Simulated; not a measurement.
# The cost of calculations on NaGa31As32

The system is a supercell of composition NaGa31As32 with a charge of +1 per cell. A run at the HSE06 level (64 atoms, 1×1×1 shifted k mesh) took 1.7 min, on one NVIDIA GB200 GPU and 8 threads of an Arm Neoverse V2.

Cell: 64 atoms, edges of 11.320 Å, angles of 90°, 22.67 Å³ per atom. Single point with forces, populations and analysis of states, computed with an electronic-structure code. Settings: plane waves to 420 eV with PAW; a 1×1×1 shifted k mesh; spin-polarised; symmetry off. HSE06 took 1.7 min on one NVIDIA GB200 GPU and 8 threads of an Arm Neoverse V2. Result: largest force 0.191 eV/Å.

At one k point in this cell, the results of HSE06 may be off.

Starting cell: 64 atoms, edges of 11.320 Å, angles of 90°, 22.67 Å³ per atom. Its atoms' positions may differ from those above. Relaxation of the atoms, run with an electronic-structure code. Further output: populations. Settings: plane waves to 420 eV with PAW; a 1×1×1 shifted k mesh; spin-polarised; symmetry off. PBEsol took 15 s on one NVIDIA GB200 GPU and 8 threads of an Arm Neoverse V2. Result: gap 0.08 eV, net moment 1.00 μB.

The HSE06 run was launched with `dft run in.yaml --threads 8 --pin off --max-ram 118750MiB --runs-dir r --events-out ev --progress --plain --backend cuda --devices 0, --max-vram 170GiB`.

Times are wall-clock times, each measured once on a host shared with other jobs, which makes it rough. Other jobs may have used the GPU too. The program was a development build of December 2026, and later builds may differ in speed. With spin, its times can include a search for a lower state. Gaps lie between the cell's highest filled and lowest empty level on the k mesh. Some runs may not have reached the lowest state. Results belong to these settings; their convergence is not shown here.
